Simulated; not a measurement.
# Timings for CH7BSiSn: HF and r²SCAN

CH7BSiSn has 11 atoms, and is taken here as neutral and with spin multiplicity 1. A run at the r²SCAN-D4/def2-SVP level (107 basis functions) needed 1.8 s, on 2 threads of an Arm Neoverse V2. Every run below took under ten seconds.

Neighbour distances include: Sn–Si 2.39 Å, Sn–C 2.33 Å, B–C 1.51 Å, Si–H 1.48 Å. No bond of normal length joins CH5BSiSn, H and H, which come within 0.80 Å. Single points, computed with an electronic-structure code. Each run used 2 threads of an Arm Neoverse V2.
- r²SCAN-D4 (def2-SVP, 107 functions; no search from other starts; core potential): 1.8 s; energy −570.69681 hartree
- HF (STO-3G, 53 functions): 0.46 s; energy −6314.54121 hartree

No cost ratio is given, since the runs differ in settings.

The r²SCAN-D4/def2-SVP run was launched with `dft run input.yaml --threads 2 --pin off --max-ram 4350MiB --events-out events.jsonl --progress --plain --runs-dir runs`.

Times are wall-clock times, each measured once on a shared host, where other jobs can slow it. The program was a development build of December 2026, and later builds may differ in speed. Unless noted, its times include a search for a lower state from other starts. Results belong to these settings; their convergence is not shown here.
